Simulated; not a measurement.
# Timings for Si2SbPH6: HF and r²SCAN

Si2SbPH6 (SMILES [SiH3][P]([SiH3])#[Sb]) has 10 atoms, and is taken here as neutral and with spin multiplicity 1. A run at the r²SCAN-D4/def2-SVP level (110 basis functions) took 2.1 s, on 2 threads of an Intel Xeon 6975P-C (Granite Rapids). Every run below took under ten seconds.

Neighbour distances: Sb–P 2.47 Å, Si–P 2.22 Å, Si–H 1.46 to 1.47 Å. Single points, computed with an electronic-structure code. Hardware for each run: 2 threads of an Intel Xeon 6975P-C (Granite Rapids).

| Method | Basis | Energy (hartree) | Wall time | Notes |
| --- | --- | --- | --- | --- |
| r²SCAN-D4 | def2-SVP (110 functions) | −1163.88411 | 2.1 s | no search from other starts; core potential |
| HF | STO-3G (60 functions) | −7162.95562 | 0.91 s |  |

No cost ratio is given, since the runs differ in settings.

The r²SCAN-D4/def2-SVP run was launched with `dft run input.yaml --threads 2 --pin off --max-ram 4350MiB --events-out events.jsonl --progress --plain --runs-dir runs`.

Times are wall-clock times, each measured once on a shared host, where other jobs can slow it. The times of the program are those of a development build of December 2026. Unless noted, its times include a search for a lower state from other starts. Results belong to these settings; their convergence is not shown here.
